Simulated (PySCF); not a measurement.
# The cost of calculations on C7H6O2

C7H6O2 (SMILES C=C1C=CC=C1C(=O)O) has 15 atoms, and is taken here as neutral and with spin multiplicity 1. An NMR calculation at the PBE0/6-31G level (93 basis functions) finished in 8.9 s in PySCF, on 1 thread of an Intel Xeon at 2.7 GHz.

Neighbour distances: C–O 1.21 to 1.35 Å, C–C 1.34 to 1.47 Å, O–H 0.97 Å, C–H 1.07 to 1.08 Å. NMR calculations, run with PySCF 2.14.0 (with in-house routines). Settings: density fitting. Each run used 1 thread of an Intel Xeon at 2.7 GHz.

| Method | Basis | Mean C shielding (ppm) | Mean H shielding (ppm) | HOMO–LUMO gap (eV) | Wall time | Notes |
| --- | --- | --- | --- | --- | --- | --- |
| PBE0 | 6-31G (93 functions) | 63.2 | 26.19 | 4.35 | 8.9 s |  |
| WP04 | pcSseg-1 (183 functions) | 28.8 | 25.30 | 3.36 | 89 s | also field gradients and a triplet excitation |

No ratio is drawn from the two times, since the runs differ in settings.

Times are wall-clock times, each measured once on a host shared with other jobs, which makes it rough. The results hold for the settings shown, and need not be converged.
